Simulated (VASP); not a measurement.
# B at 2 levels of theory: results, times and hardware

The system is a periodic cell of composition B. A run at the r²SCAN level (12 atoms, 12×8×6 k mesh) needed 65 min in VASP, with 1 MPI rank on a virtual AMD Turin.

Cell: 12 atoms, edges of 2.877, 5.762 and 5.880 Å, angles of 100.5°, 90° and 104.4°, 7.73 Å³ per atom. Single point with forces and stress, run with VASP 6.6.1. Settings: plane waves to 520 eV with PAW (B); a 12×8×6 k mesh; no spin polarisation. PBE-D3(BJ) took 11 min with 1 MPI rank on an Intel Xeon Platinum 8488C (Sapphire Rapids). Result: no gap, pressure 0.0 GPa, largest force 0.017 eV/Å.

Another cell: 12 atoms, space group Cm, edges of 2.909, 5.794 and 5.917 Å, angles of 100.3°, 90° and 104.5°, 7.91 Å³ per atom. Single point with forces, stress and fields on a grid, computed with VASP 6.6.1. Settings: plane waves to 520 eV with PAW (B); a 12×8×6 k mesh; no spin polarisation. r²SCAN took 65 min with 1 MPI rank on a virtual AMD Turin. Result: no gap, pressure 0.1 GPa, largest force 0.020 eV/Å.

The time of r²SCAN includes a first step with PBE, which took 14 min. A busy host probably lengthened the run of r²SCAN.

Each step of the r²SCAN run was launched with `mpirun -np 1 vasp_std > vasp.out`.

Each time is the wall time of a single run on a shared host, where other jobs can slow it. The results hold for the settings shown, and need not be converged.
